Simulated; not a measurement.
# C2H3LiMgSi at 2 levels of theory: results, times and hardware

C2H3LiMgSi (SMILES [Li][C]#C[SiH2][MgH]) has 8 atoms, and is taken here as neutral and with spin multiplicity 1. A run at the r²SCAN-D4/def2-SVP level (88 basis functions) took 1.7 s, on 2 threads of an Intel Xeon Platinum 8259CL (Cascade Lake).

Neighbour distances include: Mg–Si 2.46 Å, Si–C 1.86 Å, C–C 1.22 Å, Li–C 1.85 Å. Single points, computed with an electronic-structure code. Each one ran with 2 threads of an Intel Xeon Platinum 8259CL (Cascade Lake).

| Method | Basis | Energy (hartree) | Wall time | Notes |
| --- | --- | --- | --- | --- |
| r²SCAN-D4 | def2-SVP (88 functions) | −574.69156 | 1.7 s | no search from other starts |
| HF | STO-3G (36 functions) | −566.49602 | 0.20 s |  |

No ratio is drawn from the two times, since the runs differ in settings.

The r²SCAN-D4/def2-SVP run was launched with `dft run input.yaml --threads 2 --pin off --max-ram 4350MiB --events-out events.jsonl --progress --plain --runs-dir runs`.

Each time is the wall time of a single run on a shared host, where other jobs can slow it. The program was a development build of December 2026, and later builds may differ in speed. Unless noted, its times include a search for a lower state from other starts. The results hold for the settings shown, and need not be converged.
